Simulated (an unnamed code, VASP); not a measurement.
# LaZn4 at 2 levels of theory: results, times and hardware

The system is a periodic cell of composition LaZn4. A relaxation of cell and atoms at the r²SCAN level (10 atoms, 4×3×3 shifted k mesh) finished in 7.0 min in the unnamed code, on 2 threads of an Arm Neoverse V2, building on an earlier run.

Starting cell: 10 atoms, space group P1, edges of 5.958, 6.049 and 6.023 Å, angles of 88.3°, 90.8° and 113.6°, 19.88 Å³ per atom. Relaxation of cell and atoms, computed with the unnamed code. Further output: DOS, populations and fields on a grid. Settings: plane waves to 500 eV with PAW; a 4×3×3 shifted k mesh; no spin polarisation; started from an earlier run. r²SCAN took 7.0 min on 2 threads of an Arm Neoverse V2. Result: relaxed volume 19.35 Å³/atom, no gap.

The cell is the same as at the start above. Single point with forces and stress, computed with VASP 6.6.1. Settings: plane waves to 500 eV with PAW (La, Zn); a 4×3×3 shifted k mesh; no spin polarisation; LDA. Result: no gap, pressure −5.7 GPa, largest force 0.741 eV/Å.

The forces show that the atoms are well away from equilibrium.

The r²SCAN run was launched with `dft run input.yaml --threads 2 --pin off --max-ram 3584MiB --backend cpu --events-out ev --progress --plain --runs-dir out`.

Times are wall-clock times, each measured once on a shared host, where other jobs can slow it. The unnamed code was a development build of December 2026, and later builds may differ in speed. Results belong to these settings; their convergence is not shown here.
